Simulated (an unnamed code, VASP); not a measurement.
# Timings for BaPtH4: r²SCAN

The system is a crystal of composition BaPtH4. A relaxation of cell and atoms at the r²SCAN+rVV10 level (6 atoms, 6×6×6 k mesh) needed 11 min in VASP, with 1 MPI rank on an Intel Xeon.

Starting cell: 6 atoms, space group F-43m, edges of 4.740 Å, angles of 60°, 12.55 Å³ per atom. Relaxation of cell and atoms, run with VASP 6.6.1. Settings: plane waves to 550 eV with PAW (Ba_sv, H, Pt); a 6×6×6 k mesh; no spin polarisation. r²SCAN+rVV10 took 11 min with 1 MPI rank on an Intel Xeon. Result: relaxed volume 13.37 Å³/atom, no gap.

The time of r²SCAN+rVV10 includes a first relaxation with PBE, which took 61 s.

Starting cell: 6 atoms, space group P1, edges of 4.706, 4.791 and 4.784 Å, angles of 59.6°, 59.1° and 59.6°, 12.54 Å³ per atom. Relaxation of cell and atoms, computed with the unnamed code. Settings: plane waves to 420 eV with PAW; a 4×4×4 k mesh; no spin polarisation; PBEsol. Result: relaxed volume 13.54 Å³/atom, gap 1.80 eV.

Each step of the r²SCAN+rVV10 run was launched with `mpirun -np 1 vasp_std > vasp.out`.

Each time is the wall time of a single run on a host shared with other jobs, which makes it rough. The unnamed code was a development build of December 2026. Gaps are read on the k mesh, which can miss the band edges. The results hold for the settings shown, and need not be converged.
